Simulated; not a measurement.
# What HF and PBE0 cost for CH7BO2Si2

CH7BO2Si2 has 13 atoms, and is taken here as neutral and with spin multiplicity 1. A geometry optimisation at the PBE0-D4/def2-SVP level (127 basis functions) needed 2.3 min, on 2 threads of an Intel Xeon at 2.6 GHz (Ice Lake). Every run below took under five minutes.

Neighbour distances at the start include: Si–O 1.73 Å, Si–C 1.82 Å, B–Si 1.97 Å, C–O 1.17 Å. Geometry optimisations, run with an electronic-structure code.
- HF (STO-3G, 45 functions; unrestricted): 54 s on 1 thread of an Arm Neoverse N1; energy −784.73275 hartree, dipole 2.26 D
- PBE0-D4 (def2-SVP, 127 functions): 2.3 min on 2 threads of an Intel Xeon at 2.6 GHz (Ice Lake); energy −795.74141 hartree, dipole 3.24 D

No ratio is drawn from the two times, since the runs differ in hardware and settings. ⟨S²⟩ of the unrestricted determinant reaches 0.64, against 0.00 for a pure spin state.

The PBE0-D4/def2-SVP run was launched with `dft run input.yaml --threads 2 --pin off --max-ram 3072MiB --backend cpu --events-out ev --progress --plain --runs-dir out`.

Each time is the wall time of a single run on a host shared with other jobs, which makes it rough. The times of the program are those of a development build of December 2026. Unless noted, its times include a search for a lower state from other starts. Results belong to these settings; their convergence is not shown here.
